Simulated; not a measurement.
# The cost of calculations on C2H5BeBr

C2H5BeBr has 9 atoms, and is taken here as neutral and with spin multiplicity 1. A run at the CCSD(T)/def2-TZVP level (159 basis functions) took 45 s, on 2 threads of an Arm Neoverse V2. Every run below took under a minute.

Neighbour distances include: C–Br 2.09 Å, Be–Br 2.47 Å, C–C 1.51 Å, Be–C 1.69 Å. Single points, computed with an electronic-structure code. Each one ran with 2 threads of an Arm Neoverse V2.

| Method | Basis | Energy (hartree) | Correlation energy (hartree) | HOMO–LUMO gap (eV) | Dipole (D) | Wall time | Notes |
| --- | --- | --- | --- | --- | --- | --- | --- |
| PBE0 | def2-TZVPD (198 functions) | −2667.71428 | – | 6.75 | 2.17 | 5.7 s | also forces |
| CCSD(T) | def2-TZVP (159 functions) | −2666.46864 | −0.75136 | – | – | 45 s | 11 frozen orbitals |

No ratio is drawn from the two times, since the runs differ in settings.

Another geometry was used too. Neighbour distances include: C–Br 2.05 Å, Be–Br 2.14 Å, C–C 1.51 Å, Be–C 1.72 Å. Single point, run with an electronic-structure code. Settings: def2-SVP (94 functions); no search from other starts. r²SCAN-D4 took 1.5 s on 2 threads of an Arm Neoverse V2. Result: energy −2667.64699 hartree.

The CCSD(T)/def2-TZVP run was launched with `dft run input.yaml --threads 2 --pin off --max-ram 4350MiB --events-out events.jsonl --progress --plain --runs-dir runs`.

Each time is the wall time of a single run on a shared host, where other jobs can slow it. The program was a development build of December 2026, and later builds may differ in speed. Unless noted, its times include a search for a lower state from other starts. The results hold for the settings shown, and need not be converged.
